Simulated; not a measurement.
The cost of calculations on CH5FNO2

CH5FNO2 (SMILES O.[H][O+]=C(N)F) has 10 atoms, and is taken here with a charge of +1 and with spin multiplicity 1. A run at the r²SCAN-D4/def2-SVP level (95 basis functions) took 1.6 s, on 2 threads of an Arm Neoverse V1. Every run below took under ten seconds.

Neighbour distances include: C–F 1.30 Å, C–O 1.27 Å, C–N 1.30 Å, O–H 0.96 to 0.98 Å. No bond of normal length joins CH3FNO and H2O, which come within 2.28 Å. Single points, computed with an electronic-structure code. Each run used 2 threads of an Arm Neoverse V1.

Method     Basis                    Energy (hartree)  Wall time  Notes
r²SCAN-D4  def2-SVP (95 functions)  −345.47737        1.6 s      no search from other starts
HF         STO-3G (30 functions)    −339.55266        0.14 s

No ratio is drawn from the two times, since the runs differ in settings.

The r²SCAN-D4/def2-SVP run was launched with:
    dft run input.yaml --threads 2 --pin off --max-ram 4350MiB --events-out events.jsonl --progress --plain --runs-dir runs

Times are wall-clock times, each measured once on a host shared with other jobs, which makes it rough. The times of the program are those of a development build of December 2026. Unless noted, its times include a search for a lower state from other starts. Results belong to these settings; their convergence is not shown here.
